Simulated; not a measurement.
# Al32As31: results and run times by method

The system is a supercell of composition Al32As31 with a charge of +2 per cell. A run at the HSE06 level (63 atoms, 1×1×1 shifted k mesh) finished in 86 s, on one NVIDIA H100 GPU and 4 threads of an AMD EPYC 7R13 (Zen 3). Every run below took under five minutes.

Cell: 63 atoms, edges of 11.348 Å, angles of 90°, 23.20 Å³ per atom. Single point with forces, populations and analysis of states, computed with an electronic-structure code. Settings: plane waves to 420 eV with PAW; a 1×1×1 shifted k mesh; spin-polarised; symmetry off. HSE06 took 86 s on one NVIDIA H100 GPU and 4 threads of an AMD EPYC 7R13 (Zen 3). Result: largest force 0.054 eV/Å.

At one k point in this cell, the results of HSE06 may be off.

Starting cell: 63 atoms, edges of 11.348 Å, angles of 90°, 23.20 Å³ per atom. Its atoms' positions may differ from those above. Relaxation of the atoms, computed with an electronic-structure code. Further output: populations. Settings: plane waves to 420 eV with PAW; a 1×1×1 shifted k mesh; spin-polarised; symmetry off. PBEsol took 18 s on one NVIDIA H100 GPU and 4 threads of an AMD EPYC 7R13 (Zen 3). Result: gap 0.51 eV, net moment 1.00 μB.

The HSE06 run was launched with `dft run in.yaml --threads 4 --pin off --max-ram 42750MiB --runs-dir r --events-out ev --progress --plain --backend cuda --devices 0, --max-vram 37GiB`.

Each time is the wall time of a single run on a shared host, where other jobs can slow it. Other jobs may have used the GPU too. The times of the program are those of a development build of December 2026. With spin, its times can include a search for a lower state. Gaps lie between the cell's highest filled and lowest empty level on the k mesh. Results belong to these settings; their convergence is not shown here.
